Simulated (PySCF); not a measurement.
# SiCl6: results and run times by method

SiCl6 (SMILES Cl[Si-2](Cl)(Cl)(Cl)(Cl)Cl) has 7 atoms, and is taken here with a charge of −2 and with spin multiplicity 1. An NMR calculation at the PBE0/pcSseg-1 level (168 basis functions) finished in 27 s in PySCF, on 1 thread of an Arm Neoverse V1. Every run below took under a minute.

Neighbour distances: Si–Cl 2.24 Å. NMR calculations, computed with PySCF 2.14.0 (with in-house routines). Settings: pcSseg-1 (168 functions); density fitting. Each one ran with 1 thread of an Arm Neoverse V1.
- KT2: 21 s; HOMO–LUMO gap 3.96 eV
- PBE0 (also field gradients and fields on a grid): 27 s; HOMO–LUMO gap 6.29 eV

No cost ratio is given, since the runs differ in settings.

Times are wall-clock times, each measured once on a shared host, where other jobs can slow it. Results belong to these settings; their convergence is not shown here.
